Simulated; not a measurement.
# Timings for AlAsH2: PBE, CCSDTQ and more

AlAsH2 has 4 atoms, and is taken here with a charge of +1 and with spin multiplicity 4, which need not be its ground state. A run at the CCSDTQ/cc-pVDZ level (55 basis functions) finished in 32 s, on one NVIDIA H100 GPU and 2 threads of an AMD EPYC 7R13 (Zen 3). Every run below took under a minute.

Neighbour distances: Al–As 2.44 Å, Al–H 1.59 Å. Single points, run with an electronic-structure code. Settings: cc-pVDZ (55 functions).

| Method | Energy (hartree) | Correlation energy (hartree) | Wall time | Hardware | Notes |
| --- | --- | --- | --- | --- | --- |
| PBE | −2478.61099 | – | 2.5 s | 1 thread, AMD EPYC 7R13 (Zen 3) | unrestricted |
| r²SCAN | −2479.04913 | – | 6.5 s | 1 thread, AMD EPYC 7R13 (Zen 3) | unrestricted |
| HF | −2476.94173 | – | 1.5 s | 1 thread, AMD EPYC 7R13 (Zen 3) | unrestricted |
| B3LYP | −2479.15300 | – | 2.0 s | 1 thread, AMD EPYC 7R13 (Zen 3) | unrestricted |
| PBE0 | −2478.70286 | – | 1.9 s | 1 thread, AMD EPYC 7R13 (Zen 3) | unrestricted |
| ωB97M-V | −2478.94465 | – | 7.0 s | 1 thread, AMD EPYC 7R13 (Zen 3) | unrestricted |
| B2PLYP | −2478.55125 | – | 1.9 s | 1 thread, AMD EPYC 7R13 (Zen 3) | 19 frozen orbitals; unrestricted |
| RPA@PBE | −2477.17067 | −0.25945 | 4.0 s | 1 thread, AMD EPYC 7R13 (Zen 3) | 19 frozen orbitals; unrestricted |
| CCSD(T) | −2477.08990 | −0.14817 | 2.3 s | 1 thread, AMD EPYC 7R13 (Zen 3) | 19 frozen orbitals; unrestricted |
| CCSDT(Q) | −2477.09089 | −0.14916 | 11 s | 1 thread, AMD EPYC 7R13 (Zen 3) | 19 frozen orbitals; unrestricted |
| CCSDTQ | −2477.09032 | −0.15027 | 32 s | 1 × NVIDIA H100 + 2 threads, AMD EPYC 7R13 (Zen 3) | 19 frozen orbitals; restricted open-shell |

No ratio to PBE is drawn for the higher levels, because of different hardware or settings or searches for a lower state. CCSDT(Q) lies 0.99 millihartree below CCSD(T).

The CCSDTQ run was launched with `dft run in.yaml --threads 2 --pin off --events-out ev --progress --plain --max-ram 23808MiB --backend cuda --devices 0, --max-vram 18GiB`.

Times are wall-clock times, each measured once on a shared host, where other jobs can slow it. Other jobs may have used the GPU too. The program was a development build of December 2026, and later builds may differ in speed. Unless noted, its times include a search for a lower state from other starts. Results belong to these settings; their convergence is not shown here.
